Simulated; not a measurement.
Timings for Zr2BN: PBE, HSE06 and more

The system is a crystal of composition Zr2BN. A run at the HSE06 level (4 atoms, 6×6×6 k mesh) needed 2.1 min, on one NVIDIA H100 GPU and 2 threads of an AMD EPYC 7R13 (Zen 3). Every run below took under five minutes.

Cell: 4 atoms, space group R-3m, edges of 5.861 Å, angles of 33.1°, 13.33 Å³ per atom. Single points with forces and stress, computed with an electronic-structure code. Settings: no spin polarisation.

Method  Basis        k mesh  Gap (eV)  Pressure (GPa)  Largest force (eV/Å)  Wall time  Hardware                                            Notes
PBE     PAW, 420 eV  6×6×6   none      0.2             0.107                 2.0 s      1 thread, Arm Neoverse V2
r²SCAN  PAW, 500 eV  9×9×9   none      −0.1            0.016                 12 s       2 threads, Arm Neoverse V2                          also bands on a path
HSE06   PAW, 420 eV  6×6×6   none      −2.6            0.017                 2.1 min    1 × NVIDIA H100 + 2 threads, AMD EPYC 7R13 (Zen 3)  also bands on a path
PBE0    PAW, 420 eV  6×6×6   none      −2.6            0.075                 52 s       1 × NVIDIA H100 + 2 threads, AMD EPYC 7R13 (Zen 3)

No ratio to PBE is drawn for r²SCAN, HSE06 or PBE0, since the runs differ in hardware and settings.

The starting cell is the same as above. Relaxations of cell and atoms, run with an electronic-structure code. Settings: plane waves to 420 eV with PAW; no spin polarisation.

Method  k mesh  Relaxed volume (Å³/atom)  Gap (eV)  Wall time  Hardware
PBE     9×9×9   13.34                     none      13 s       2 threads, Arm Neoverse V1
HSE06   6×6×6   13.17                     none      4.2 min    1 × NVIDIA H100 + 2 threads, AMD EPYC 7R13 (Zen 3)

No cost ratio is given, since the runs differ in hardware and settings.

The r²SCAN run was launched with:
    dft run input.yaml --threads 2 --pin off --max-ram 5632MiB --backend cpu --events-out ev --progress --plain --runs-dir out

Times are wall-clock times, each measured once on a shared host, where other jobs can slow it. Other jobs may have used the GPU too. The program was a development build of December 2026, and later builds may differ in speed. The results hold for the settings shown, and need not be converged.
